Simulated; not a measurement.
# CHFInSi: results and run times by method

CHFInSi has 5 atoms, and is taken here as neutral and with spin multiplicity 2. A run at the r²SCAN-D4/def2-SVP level (77 basis functions) finished in 4.2 s, on 1 thread of an Intel Xeon Platinum 8375C (Ice Lake).

Neighbour distances include: In–Si 3.09 Å, In–C 2.36 Å, Si–F 1.81 Å, Si–C 1.75 Å. Single points, run with an electronic-structure code. Settings: unrestricted. Hardware for each run: 1 thread of an Intel Xeon Platinum 8375C (Ice Lake).

| Method | Basis | Energy (hartree) | Wall time | Notes |
| --- | --- | --- | --- | --- |
| r²SCAN-D4 | def2-SVP (77 functions) | −617.86328 | 4.2 s | no search from other starts; core potential |
| HF | STO-3G (47 functions) | −6104.30500 | 10 s |  |

No cost ratio is given, since the runs differ in settings. ⟨S²⟩ of the unrestricted determinant reaches 1.46, against 0.75 for a pure spin state.

The r²SCAN-D4/def2-SVP run was launched with `dft run input.yaml --threads 1 --pin off --max-ram 2610MiB --events-out events.jsonl --progress --plain --runs-dir runs`.

Times are wall-clock times, each measured once on a host shared with other jobs, which makes it rough. The times of the program are those of a development build of December 2026. Unless noted, its times include a search for a lower state from other starts. The results hold for the settings shown, and need not be converged.
